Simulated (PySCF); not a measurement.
# The cost of calculations on GeH3OI

GeH3OI (SMILES [OH][GeH2][I]) has 6 atoms, and is taken here as neutral and with spin multiplicity 1. A run at the MP2/def2-TZVP level (147 basis functions) needed 2.5 min in PySCF, on 1 thread of an Intel Xeon at 2.7 GHz. Every run below took under five minutes.

Neighbour distances: Ge–I 2.52 Å, Ge–O 1.77 Å, Ge–H 1.53 to 1.54 Å, O–H 0.96 Å. Single points with forces, run with PySCF 2.14.0. Each run used 1 thread of an Intel Xeon at 2.7 GHz.

| Method | Basis | Energy (hartree) | Correlation energy (hartree) | HOMO–LUMO gap (eV) | Dipole (D) | Wall time | Notes |
| --- | --- | --- | --- | --- | --- | --- | --- |
| BP86 | 6-311G** (142 functions) | −9074.42050 | – | 4.80 | 1.43 | 74 s |  |
| HF | def2-SVP (87 functions) | −2448.36230 | – | 12.98 | 1.59 | 16 s | core potential |
| B3LYP | def2-SVP (87 functions) | −2451.60256 | – | 6.34 | 1.37 | 43 s | core potential |
| PBE0 | def2-SVP (87 functions) | −2451.13363 | – | 6.88 | 1.42 | 53 s | core potential |
| MP2 | def2-TZVP (147 functions) | −2449.72168 | −0.98529 | – | – | 2.5 min | 14 frozen orbitals; core potential |

On like hardware and at like settings, PBE0/def2-SVP took about 3.3 times as long as HF/def2-SVP. No ratio to HF/def2-SVP is drawn for MP2/def2-TZVP, since the runs differ in settings.

The MP2/def2-TZVP run was launched with `OMP_NUM_THREADS=1 python input.py`.

Times are wall-clock times, each measured once on a host shared with other jobs, which makes it rough. Results belong to these settings; their convergence is not shown here.
